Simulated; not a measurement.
# How long does CCSD(T) take for CHBSi?

CHBSi has 4 atoms, and is taken here with a charge of +1 and with spin multiplicity 2. A run at the CCSD(T)/def2-QZVPP level (214 basis functions) needed 73 s, on 4 threads of an Arm Neoverse V2. Every run below took under five minutes.

Neighbour distances: Si–C 1.68 Å, B–C 1.36 Å, B–H 1.17 Å. Single points, computed with an electronic-structure code.

| Method | Basis | Energy (hartree) | Correlation energy (hartree) | Wall time | Hardware | Notes |
| --- | --- | --- | --- | --- | --- | --- |
| PBE | cc-pVDZ (51 functions) | −352.34794 | – | 5.5 s | 1 thread, Intel Xeon 6975P-C (Granite Rapids) | unrestricted |
| r²SCAN | cc-pVDZ (51 functions) | −352.51995 | – | 6.5 s | 1 thread, Intel Xeon 6975P-C (Granite Rapids) | unrestricted; also forces |
| HF | cc-pVDZ (51 functions) | −351.67799 | – | 1.1 s | 1 thread, Intel Xeon 6975P-C (Granite Rapids) | unrestricted |
| B3LYP | cc-pVDZ (51 functions) | −352.62105 | – | 3.3 s | 1 thread, Intel Xeon 6975P-C (Granite Rapids) | unrestricted |
| BHLYP | cc-pVDZ (51 functions) | −352.57328 | – | 2.6 s | 1 thread, Intel Xeon 6975P-C (Granite Rapids) | unrestricted |
| ωB97X-V | cc-pVDZ (51 functions) | −352.52511 | – | 8.5 s | 1 thread, Intel Xeon 6975P-C (Granite Rapids) | unrestricted |
| B2PLYP | cc-pVDZ (51 functions) | −352.40479 | – | 4.4 s | 1 thread, Intel Xeon 6975P-C (Granite Rapids) | 7 frozen orbitals; unrestricted |
| RPA@PBE | cc-pVDZ (51 functions) | −352.07116 | −0.41488 | 6.0 s | 1 thread, Intel Xeon 6975P-C (Granite Rapids) | 7 frozen orbitals; unrestricted |
| CCSD | cc-pVDZ (51 functions) | −351.93077 | −0.25278 | 6.5 s | 1 thread, Intel Xeon 6975P-C (Granite Rapids) | 7 frozen orbitals; unrestricted |
| CCSD(T) | cc-pVDZ (51 functions) | −351.94074 | −0.26275 | 9.0 s | 1 thread, Intel Xeon 6975P-C (Granite Rapids) | 7 frozen orbitals; unrestricted; also forces |
| CCSD(T) | cc-pVTZ (108 functions) | −352.01882 | −0.31290 | 14 s | 1 × NVIDIA H100 + 2 threads, AMD EPYC 7R13 (Zen 3) | 7 frozen orbitals; unrestricted; also forces |
| CCSD(T) | def2-QZVPP (214 functions) | −352.04386 | −0.32859 | 73 s | 4 threads, Arm Neoverse V2 | 7 frozen orbitals; unrestricted |
| CCSDT | 6-31G (33 functions) | −351.78435 | −0.17054 | 3.6 s | 1 thread, Intel Xeon 6975P-C (Granite Rapids) | 7 frozen orbitals; restricted open-shell |
| CCSDT(Q) | cc-pVDZ (51 functions) | −351.94302 | −0.26503 | 38 s | 1 thread, Intel Xeon 6975P-C (Granite Rapids) | 7 frozen orbitals; unrestricted |

No ratio to PBE/cc-pVDZ is drawn for the higher levels, because of different hardware or settings or searches for a lower state. CCSDT(Q)/cc-pVDZ lies 2.28 millihartree below CCSD(T)/cc-pVDZ.

Another geometry was used too. Neighbour distances: Si–C 1.69 Å, B–C 1.37 Å, B–H 1.18 Å. Single points, computed with an electronic-structure code. Settings: unrestricted. Hardware for each run: 1 thread of an Arm Neoverse V2.

| Method | Basis | Energy (hartree) | Correlation energy (hartree) | Wall time | Notes |
| --- | --- | --- | --- | --- | --- |
| PBE | cc-pVDZ (51 functions) | −352.34563 | – | 3.5 s |  |
| MP2 | 6-31G (33 functions) | −351.71950 | −0.14511 | 1.1 s | 7 frozen orbitals; also forces |

No cost ratio is given, since the runs differ in settings. ⟨S²⟩ of the unrestricted determinant reaches 0.95, against 0.75 for a pure spin state.

The CCSD(T)/def2-QZVPP run was launched with `dft run in.yaml --threads 4 --pin off --events-out ev --progress --plain --max-ram 9574MiB`.

Times are wall-clock times, each measured once on a shared host, where other jobs can slow it. Other jobs may have used the GPU too. The program was a development build of December 2026, and later builds may differ in speed. Unless noted, its times include a search for a lower state from other starts. The results hold for the settings shown, and need not be converged.
